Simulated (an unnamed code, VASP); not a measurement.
# Timings for HfSi2N4: PBE, HSE06 and more

The system is a slab of composition HfSi2N4. A run at the HSE06 level (7 atoms, 6×6×1 k mesh) needed 99 s in the unnamed code, on 4 threads of an Arm Neoverse V2.

Cell: 7 atoms, edges of 3.028, 3.028 and 37.850 Å, angles of 90°, 90° and 120°. Single points with forces, stress and bands on a path, computed with the unnamed code. Settings: no spin polarisation. Hardware for each run: 4 threads of an Arm Neoverse V2.

| Method | Basis | k mesh | Gap (eV) | Largest force (eV/Å) | Wall time | Notes |
| --- | --- | --- | --- | --- | --- | --- |
| PBE | PAW, 420 eV | 12×12×1 | 1.11 | 0.266 | 6.8 s |  |
| r²SCAN | PAW, 500 eV | 12×12×1 | 1.51 | 0.005 | 12 s | also fields on a grid |
| HSE06 | PAW, 420 eV | 6×6×1 | 2.16 | 0.065 | 99 s |  |
| PBE0 | PAW, 420 eV | 6×6×1 | 2.88 | 0.056 | 1.7 min |  |

No ratio to PBE is drawn for r²SCAN, HSE06 or PBE0, since the runs differ in settings.

The cell is the same as above. Single points with forces and stress, run with VASP 6.6.1. Settings: no spin polarisation.

| Method | Basis | k mesh | Gap (eV) | Largest force (eV/Å) |
| --- | --- | --- | --- | --- |
| PBE | PAW (Hf_pv, N, Si), 520 eV | 12×12×1 | 1.18 | 0.262 |
| r²SCAN | PAW (Hf_pv, N, Si), 580 eV | 12×12×1 | 1.59 | 0.151 |
| HSE06 | PAW (Hf_pv, N, Si), 520 eV | 6×6×1 | 2.19 | 0.272 |

Another structure of this composition, at the start: 7 atoms, edges of 3.045, 3.045 and 37.850 Å, angles of 90°, 90° and 120°. Relaxation of the atoms and part of the cell, run with the unnamed code. Further output: fields on a grid. Settings: plane waves to 500 eV with PAW; a 12×12×1 k mesh; no spin polarisation. r²SCAN took 47 s on 4 threads of an Arm Neoverse V2. Result: gap 1.51 eV.

The HSE06 (unnamed code) run was launched with `dft run input.yaml --threads 4 --pin off --max-ram 5529MiB --backend cpu --events-out ev --progress --plain --runs-dir out`.

Each time is the wall time of a single run on a host shared with other jobs, which makes it rough. The unnamed code was a development build of December 2026, and later builds may differ in speed. Gaps lie between the cell's highest filled and lowest empty level on the k mesh. Results belong to these settings; their convergence is not shown here.
